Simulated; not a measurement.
# CaSi47O95 at 3 levels of theory: results, times and hardware

The system is a supercell of composition CaSi47O95 with a charge of −1 per cell. A run at the HSE06 level (143 atoms, 1×1×1 k mesh) took 2.0 min, on one NVIDIA H100 GPU and 4 threads of an AMD EPYC 7R13 (Zen 3), building on an earlier run.

Cell: 143 atoms, edges of 11.362, 14.372 and 14.189 Å, angles of 90°, 90° and 108.4°, 15.37 Å³ per atom. Single points with forces, run with an electronic-structure code. Settings: a 1×1×1 k mesh; spin-polarised; total moment held. Hardware for each run: one NVIDIA H100 GPU and 4 threads of an AMD EPYC 7R13 (Zen 3).
- PBE (plane waves to 420 eV with PAW (an earlier set); started from an earlier run): 6.4 s; gap 1.89 eV, largest force 0.034 eV/Å, net moment 1.00 μB
- r²SCAN (plane waves to 500 eV with PAW (an earlier set)): 10 s; gap 2.81 eV, largest force 0.583 eV/Å, net moment 1.00 μB
- HSE06 (plane waves to 420 eV with PAW (an earlier set); started from an earlier run; also populations, field gradients and analysis of states): 2.0 min; gap 3.35 eV, largest force 0.713 eV/Å, net moment 1.00 μB

No ratio to PBE is drawn for r²SCAN or HSE06, since the runs differ in settings. The gap is 1.46 eV wider with HSE06 than with PBE.

Each time is the wall time of a single run on a shared host, where other jobs can slow it. Other jobs may have used the GPU too. The times of the program are those of a development build of December 2026. With spin, its times can include a search for a lower state. Gaps lie between the cell's highest filled and lowest empty level on the k mesh. Results belong to these settings; their convergence is not shown here.
